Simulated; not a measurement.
Ag2F2 at 6 levels of theory: results, times and hardware

Ag2F2 has 4 atoms, and is taken here with a charge of −1 and with spin multiplicity 2. A run at the CCSD(T)/def2-SVPD level (114 basis functions) finished in 2.2 min, on 4 threads of an Arm Neoverse V2, building on an earlier run. Every run below took under five minutes.

Neighbour distances: Ag–Ag 2.76 Å, Ag–F 2.02 Å. Single points, run with an electronic-structure code. Settings: unrestricted; no search from other starts; core potential; started from an earlier run. Each run used 4 threads of an Arm Neoverse V2.

Method     Basis                       Energy (hartree)  Correlation energy (hartree)  Wall time  Notes
PBE-D4     def2-TZVPD (160 functions)  −493.71885        –                             2.8 s      also forces
revPBE-D4  def2-TZVPD (160 functions)  −493.93012        –                             2.6 s
B97M-V     def2-TZVPD (160 functions)  −493.77916        –                             9.5 s
r²SCAN-D4  def2-TZVPD (160 functions)  −493.89102        –                             5.5 s
PBE0-D4    def2-TZVPD (160 functions)  −493.66078        –                             3.4 s
CCSD(T)    def2-SVPD (114 functions)   −492.10046        −1.13493                      2.2 min    2 frozen orbitals

No ratio to PBE-D4/def2-TZVPD is drawn for the higher levels, since the runs differ in settings.

The CCSD(T)/def2-SVPD run was launched with:
    dft run in.yaml --threads 4 --pin off --events-out ev --progress --plain --max-ram 3916MiB

Times are wall-clock times, each measured once on a shared host, where other jobs can slow it. The program was a development build of December 2026, and later builds may differ in speed. The results hold for the settings shown, and need not be converged.
